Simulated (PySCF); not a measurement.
# The cost of calculations on C8H6O2

C8H6O2 (SMILES O=Cc1ccc(C=O)cc1) has 16 atoms, and is taken here as neutral and with spin multiplicity 1. An NMR calculation at the PBE0/pcSseg-1 level (200 basis functions) finished in 35 s in PySCF, on 1 thread of an Arm Neoverse V2. Every run below took under a minute.

Neighbour distances: C–O 1.20 Å, C–C 1.38 to 1.47 Å, C–H 1.08 to 1.11 Å. NMR calculations, computed with PySCF 2.14.0 (with in-house routines). Settings: density fitting. Hardware for each run: 1 thread of an Arm Neoverse V2.
- OPBE (IGLO-II, 256 functions): 50 s; mean C shielding 45.5 ppm, mean H shielding 23.07 ppm, HOMO–LUMO gap 2.53 eV
- PBE0 (pcSseg-1, 200 functions; also field gradients and fields on a grid): 35 s; mean C shielding 33.4 ppm, mean H shielding 22.67 ppm, HOMO–LUMO gap 5.03 eV

No ratio is drawn from the two times, since the runs differ in settings.

Times are wall-clock times, each measured once on a shared host, where other jobs can slow it. The results hold for the settings shown, and need not be converged.
